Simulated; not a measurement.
# Ge3Se4 at 5 levels of theory: results, times and hardware

Ge3Se4 has 7 atoms, and is taken here as neutral and with spin multiplicity 1. A run at the RPA@PBE/def2-SVP level (224 basis functions) finished in 18 s, on 4 threads of an Intel Xeon Platinum 8175M (Skylake), building on an earlier run. Every run below took under a minute.

Neighbour distances: Se–Se 2.43 Å, Ge–Se 2.40 to 2.73 Å. Single points, run with an electronic-structure code. Settings: no search from other starts; started from an earlier run. Hardware for each run: 4 threads of an Intel Xeon Platinum 8175M (Skylake).

| Method | Basis | Energy (hartree) | Correlation energy (hartree) | HOMO–LUMO gap (eV) | Wall time | Notes |
| --- | --- | --- | --- | --- | --- | --- |
| PBE-D4 | def2-SVP (224 functions) | −15833.17525 | – | 1.53 | 6.0 s |  |
| r²SCAN-D4 | def2-TZVP (336 functions) | −15837.40116 | – | 1.72 | 16 s |  |
| PBE0-D4 | def2-SVP (224 functions) | −15833.60901 | – | 2.97 | 18 s |  |
| MP2 | def2-SVP (224 functions) | −15825.25401 | −1.57754 | – | 23 s | 63 frozen orbitals |
| RPA@PBE | def2-SVP (224 functions) | −15825.78153 | −2.23481 | – | 18 s | 63 frozen orbitals |

No ratio to PBE-D4/def2-SVP is drawn for the higher levels, because of different settings or a start from an earlier run.

The RPA@PBE/def2-SVP run was launched with `dft run in.yaml --threads 4 --pin off --events-out ev --progress --plain --max-ram 4787MiB`.

Each time is the wall time of a single run on a shared host, where other jobs can slow it. The times of the program are those of a development build of December 2026. The results hold for the settings shown, and need not be converged.
